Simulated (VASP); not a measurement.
How long does r²SCAN take for Si14?

The system is a slab of composition Si14. A run at the r²SCAN level (14 atoms, 9×9×1 k mesh) took 14 min in VASP, with 1 MPI rank on an Intel Xeon 6975P-C (Granite Rapids).

Starting cell: 14 atoms, edges of 3.868, 3.868 and 31.776 Å, angles of 90°. Relaxation of the atoms, run with VASP 6.6.1. Settings: plane waves to 450 eV with PAW (Si); an 8×8×1 k mesh; no spin polarisation. PBE took 45 min with 1 MPI rank on an Intel Xeon. Result: no gap.

Another structure of this composition: 14 atoms, edges of 3.832, 3.832 and 34.826 Å, angles of 90°, 90° and 120°. Single point with forces and stress, computed with VASP 6.6.1. Settings: plane waves to 440 eV with PAW (Si); a 9×9×1 k mesh; no spin polarisation. r²SCAN took 14 min with 1 MPI rank on an Intel Xeon 6975P-C (Granite Rapids). Result: no gap, largest force 0.862 eV/Å.

The forces show that the atoms are well away from equilibrium. The time of r²SCAN includes a first step with PBE, which took 3.1 min.

Each step of the r²SCAN run was launched with:
    mpirun -np 1 vasp_std > vasp.out

Each time is the wall time of a single run on a host shared with other jobs, which makes it rough. Results belong to these settings; their convergence is not shown here.
